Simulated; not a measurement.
C3H7FO2 at 8 levels of theory: results, times and hardware

C3H7FO2 (SMILES CCOC(O)F) has 13 atoms, and is taken here as neutral and with spin multiplicity 1. A run at the CCSD(T)/def2-TZVPP level (284 basis functions) finished in 3.7 s, on one NVIDIA H100 GPU and 2 threads of an AMD EPYC 7R13 (Zen 3). Every run below took under ten seconds.

Neighbour distances include: C–F 1.36 Å, C–O 1.37 to 1.42 Å, C–C 1.51 Å, O–H 0.97 Å. Single points, computed with an electronic-structure code. Each run used one NVIDIA H100 GPU and 2 threads of an AMD EPYC 7R13 (Zen 3).

Method     Basis                       Energy (hartree)  Correlation energy (hartree)  HOMO–LUMO gap (eV)  Dipole (D)  Wall time  Notes
PBE-D4     def2-TZVPP (284 functions)  −368.57513        –                             7.00                2.24        1.5 s      also forces
r²SCAN-D4  def2-TZVPP (284 functions)  −368.79643        –                             8.13                2.33        2.0 s      also forces
B3LYP-D4   def2-TZVPP (284 functions)  −368.99891        –                             8.90                2.39        1.8 s      also forces
PBE0-D4    def2-TZVPP (284 functions)  −368.59029        –                             9.53                –           1.4 s
ωB97X-V    def2-TZVPP (284 functions)  −368.86564        –                             13.88               –           2.1 s
B2PLYP     def2-TZVPP (284 functions)  −368.72003        –                             –                   –           2.0 s      6 frozen orbitals
MP2        def2-QZVPP (552 functions)  −368.35273        −1.33421                      –                   –           2.7 s      6 frozen orbitals
CCSD(T)    def2-TZVPP (284 functions)  −368.31965        −1.31777                      –                   –           3.7 s      6 frozen orbitals

No ratio to PBE-D4/def2-TZVPP is drawn for the higher levels, because of different settings or a GPU on a shared host.

The CCSD(T)/def2-TZVPP run was launched with:
    dft run in.yaml --threads 2 --pin off --events-out ev --progress --plain --max-ram 22528MiB --backend cuda --devices 0, --max-vram 18GiB

Times are wall-clock times, each measured once on a shared host, where other jobs can slow it. Other jobs may have used the GPU too. The program was a development build of December 2026, and later builds may differ in speed. Unless noted, its times include a search for a lower state from other starts. The results hold for the settings shown, and need not be converged.
